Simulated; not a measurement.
# How long does r²SCAN take for CH3BBr?

CH3BBr (SMILES [BH][CH2].[Br]) has 6 atoms, and is taken here as neutral and with spin multiplicity 2. A run at the r²SCAN-D4/def2-SVP level (75 basis functions) needed 3.3 s, on 1 thread of an Arm Neoverse V2. Every run below took under ten seconds.

Neighbour distances: B–C 1.39 Å, C–H 1.08 Å, B–H 1.14 Å. No bond of normal length joins CH3B and Br, which come within 2.80 Å. Single points, run with an electronic-structure code. Settings: unrestricted. Each run used 1 thread of an Arm Neoverse V2.

| Method | Basis | Energy (hartree) | Wall time | Notes |
| --- | --- | --- | --- | --- |
| r²SCAN-D4 | def2-SVP (75 functions) | −2638.39743 | 3.3 s | no search from other starts |
| HF | STO-3G (31 functions) | −2608.04472 | 0.90 s |  |

No ratio is drawn from the two times, since the runs differ in settings. ⟨S²⟩ of the unrestricted determinant reaches 0.93, against 0.75 for a pure spin state.

The r²SCAN-D4/def2-SVP run was launched with `dft run input.yaml --threads 1 --pin off --max-ram 2610MiB --events-out events.jsonl --progress --plain --runs-dir runs`.

Each time is the wall time of a single run on a shared host, where other jobs can slow it. The times of the program are those of a development build of December 2026. Unless noted, its times include a search for a lower state from other starts. The results hold for the settings shown, and need not be converged.
